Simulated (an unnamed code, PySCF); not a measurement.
# Timings for C3H6F: CCSD(T) and more

C3H6F (SMILES C[C+](C)F) has 10 atoms, and is taken here with a charge of +1 and with spin multiplicity 1. A run at the CCSD(T)/def2-TZVP level (160 basis functions) needed 25 s in the unnamed code, on 2 threads of an Arm Neoverse V2.

Neighbour distances: C–F 1.27 Å, C–C 1.45 Å, C–H 1.10 to 1.12 Å. Single points, run with the unnamed code. Each one ran with 2 threads of an Arm Neoverse V2.
- PBE0 (def2-TZVPD, 205 functions; also forces): 3.3 s; energy −217.30550 hartree, HOMO–LUMO gap 8.18 eV
- CCSD(T) (def2-TZVP, 160 functions; 4 frozen orbitals): 25 s; energy −217.11522 hartree, correlation energy −0.77953 hartree

No ratio is drawn from the two times, since the runs differ in settings.

Neighbour distances: C–F 1.27 Å, C–C 1.45 Å, C–H 1.10 to 1.12 Å. Single points, run with PySCF 2.14.0 (with in-house routines). Settings: density fitting. Each one ran with 1 thread of an Arm Neoverse N1.
- PBE-D3(BJ) (6-311++G(2d,2p), 168 functions): energy −217.27712 hartree, HOMO–LUMO gap 5.51 eV
- ωB97X-D3(BJ) (def2-TZVP, 160 functions): energy −217.61670 hartree, HOMO–LUMO gap 13.17 eV

Another geometry was used too. Neighbour distances: C–F 1.29 Å, C–C 1.43 Å, C–H 1.09 to 1.10 Å. Single point, computed with the unnamed code. Settings: def2-SVP (86 functions); no search from other starts. r²SCAN-D4 took 1.0 s on 2 threads of an Arm Neoverse V2. Result: energy −217.17690 hartree.

The CCSD(T)/def2-TZVP run was launched with `dft run input.yaml --threads 2 --pin off --max-ram 4350MiB --events-out events.jsonl --progress --plain --runs-dir runs`.

Each time is the wall time of a single run on a host shared with other jobs, which makes it rough. The times of the unnamed code are those of a development build of December 2026. Unless noted, its times include a search for a lower state from other starts. Results belong to these settings; their convergence is not shown here.
